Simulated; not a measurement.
# B6Si at 2 levels of theory: results, times and hardware

The system is a crystal of composition B6Si. A run at the r²SCAN level (7 atoms, 10×10×6 k mesh) took 14 s, on 1 thread of an Intel Xeon at 2.7 GHz. Every run below took under five minutes.

Cell: 7 atoms, space group Cmmm, edges of 3.358, 3.358 and 5.895 Å, angles of 90°, 90° and 120.7°, 8.17 Å³ per atom. Single points with forces and stress, computed with an electronic-structure code. Settings: a 10×10×6 k mesh; no spin polarisation. Each run used 1 thread of an Intel Xeon at 2.7 GHz.
- PBE (plane waves to 420 eV with PAW; also bands on a path, DOS, Bader charges, populations and fields on a grid): 91 s; no gap, pressure 0.0 GPa, largest force 0.002 eV/Å
- r²SCAN (plane waves to 500 eV with PAW): 14 s; no gap, pressure −1.0 GPa, largest force 0.055 eV/Å

No ratio is drawn from the two times, since the runs differ in settings.

The r²SCAN run was launched with `dft run input.yaml --threads 1 --pin off --max-ram 2560MiB --backend cpu --events-out ev --progress --plain --runs-dir out`.

Each time is the wall time of a single run on a host shared with other jobs, which makes it rough. The program was a development build of December 2026, and later builds may differ in speed. Results belong to these settings; their convergence is not shown here.
